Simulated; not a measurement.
The cost of calculations on CH2BeBrF

CH2BeBrF has 6 atoms, and is taken here as neutral and with spin multiplicity 1. A run at the r²SCAN-D4/def2-SVP level (79 basis functions) took 4.5 s, on 1 thread of an AMD EPYC (Zen 3). Every run below took under ten seconds.

Neighbour distances include: C–Br 2.00 Å, Be–Br 2.20 Å, Be–F 1.38 Å, Be–C 1.71 Å. Single points, computed with an electronic-structure code. Each run used 1 thread of an AMD EPYC (Zen 3).

Method     Basis                    Energy (hartree)  Wall time  Notes
r²SCAN-D4  def2-SVP (79 functions)  −2727.60692       4.5 s      no search from other starts
HF         STO-3G (35 functions)    −2695.79542       1.6 s

No ratio is drawn from the two times, since the runs differ in settings.

The r²SCAN-D4/def2-SVP run was launched with:
    dft run input.yaml --threads 1 --pin off --max-ram 2610MiB --events-out events.jsonl --progress --plain --runs-dir runs

Times are wall-clock times, each measured once on a shared host, where other jobs can slow it. The times of the program are those of a development build of December 2026. Unless noted, its times include a search for a lower state from other starts. The results hold for the settings shown, and need not be converged.
